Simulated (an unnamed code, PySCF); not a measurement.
# What CCSD(T) cost for C3H2F2O3

C3H2F2O3 (SMILES O=C1OC(F)C(F)O1) has 10 atoms, and is taken here as neutral and with spin multiplicity 1. A run at the CCSD(T)/def2-SVP level (122 basis functions) took 76 s in the unnamed code, on 2 threads of an AMD EPYC (Zen 3).

Neighbour distances: C–F 1.36 Å, C–O 1.19 to 1.40 Å, C–C 1.57 Å, C–H 1.11 Å. Single points, computed with the unnamed code. Hardware for each run: 2 threads of an AMD EPYC (Zen 3).

| Method | Basis | Energy (hartree) | Correlation energy (hartree) | Wall time | Notes |
| --- | --- | --- | --- | --- | --- |
| MP2 | def2-TZVPP (276 functions) | −540.11773 | −1.64739 | 23 s | 8 frozen orbitals |
| CCSD(T) | def2-SVP (122 functions) | −539.15951 | −1.34834 | 76 s | 8 frozen orbitals |

No cost ratio is given, since the runs differ in settings.

Another geometry was used too. Neighbour distances: C–F 1.34 Å, C–O 1.18 to 1.39 Å, C–C 1.55 Å, C–H 1.10 Å. Single points, run with PySCF 2.14.0 (with in-house routines). Settings: density fitting. Hardware for each run: 1 thread of an Intel Xeon at 2.7 GHz.

| Method | Basis | Energy (hartree) | HOMO–LUMO gap (eV) | Dipole (D) | Notes |
| --- | --- | --- | --- | --- | --- |
| BP86 | pcseg-1 (122 functions) | −540.78966 | 6.74 | 4.03 |  |
| CAM-B3LYP | def2-TZVP (260 functions) | −540.95974 | 12.45 | 4.99 | continuum solvent, chloroform |

Another geometry was used too. Neighbour distances: C–F 1.36 Å, C–O 1.17 to 1.38 Å, C–C 1.55 Å, C–H 1.10 Å. Single point, run with the unnamed code. Settings: def2-SVP (122 functions); no search from other starts. r²SCAN-D4 took 5.4 s on 2 threads of an AMD EPYC (Zen 3). Result: energy −540.22637 hartree, HOMO–LUMO gap 7.42 eV.

The CCSD(T)/def2-SVP run was launched with `dft run input.yaml --threads 2 --pin off --max-ram 5220MiB --events-out events.jsonl --progress --plain --runs-dir runs`.

Times are wall-clock times, each measured once on a host shared with other jobs, which makes it rough. The times of the unnamed code are those of a development build of December 2026. Unless noted, its times include a search for a lower state from other starts. The results hold for the settings shown, and need not be converged.
